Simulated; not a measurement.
C5H6GeO2 at 2 levels of theory: results, times and hardware

C5H6GeO2 (SMILES O=CC1=[CH][GeH2][CH]=CO1) has 14 atoms, and is taken here as neutral and with spin multiplicity 1. A run at the r²SCAN-D4/def2-SVP level (160 basis functions) finished in 3.6 s, on 2 threads of an Intel Xeon at 2.7 GHz. Every run below took under ten seconds.

Neighbour distances include: Ge–C 1.93 Å, C–O 1.20 to 1.36 Å, C–C 1.33 to 1.48 Å, Ge–H 1.50 Å. Single points, computed with an electronic-structure code. Each run used 2 threads of an Intel Xeon at 2.7 GHz.

Method     Basis                     Energy (hartree)  Wall time  Notes
r²SCAN-D4  def2-SVP (160 functions)  −2420.82620       3.6 s      no search from other starts
HF         STO-3G (59 functions)     −2389.90670       0.80 s

No cost ratio is given, since the runs differ in settings.

The r²SCAN-D4/def2-SVP run was launched with:
    dft run input.yaml --threads 2 --pin off --max-ram 5220MiB --events-out events.jsonl --progress --plain --runs-dir runs

Times are wall-clock times, each measured once on a shared host, where other jobs can slow it. The times of the program are those of a development build of December 2026. Unless noted, its times include a search for a lower state from other starts. The results hold for the settings shown, and need not be converged.
